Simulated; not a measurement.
# How long does HSE06 take for Al47O73?

The system is a supercell of composition Al47O73 with a charge of +1 per cell. A run at the HSE06 level (120 atoms, 1×1×1 shifted k mesh) took 25 s, on one NVIDIA GB200 GPU and 8 threads of an Arm Neoverse V2.

Cell: 120 atoms, edges of 9.548, 9.548 and 13.014 Å, angles of 90°, 90° and 120°, 8.56 Å³ per atom. Single point with forces, populations and analysis of states, computed with an electronic-structure code. Settings: plane waves to 420 eV with PAW; a 1×1×1 shifted k mesh; no spin polarisation; symmetry off. HSE06 took 25 s on one NVIDIA GB200 GPU and 8 threads of an Arm Neoverse V2. Result: gap 1.06 eV, largest force 1.540 eV/Å.

The forces show that the atoms are well away from equilibrium.

Starting cell: 120 atoms, edges of 9.548, 9.548 and 13.014 Å, angles of 90°, 90° and 120°, 8.56 Å³ per atom. Its atoms' positions may differ from those above. Relaxation of the atoms, run with an electronic-structure code. Further output: populations. Settings: plane waves to 420 eV with PAW; a 1×1×1 shifted k mesh; no spin polarisation; symmetry off. PBEsol took 13 s on one NVIDIA GB200 GPU and 8 threads of an Arm Neoverse V2. Result: gap 0.37 eV.

The HSE06 run was launched with `dft run in.yaml --threads 8 --pin off --max-ram 118750MiB --runs-dir r --events-out ev --progress --plain --backend cuda --devices 0, --max-vram 170GiB`.

Each time is the wall time of a single run on a shared host, where other jobs can slow it. Other jobs may have used the GPU too. The program was a development build of December 2026, and later builds may differ in speed. Gaps lie between the cell's highest filled and lowest empty level on the k mesh. The 1×1×1 mesh is coarse, and a denser one would cost more. Results belong to these settings; their convergence is not shown here.
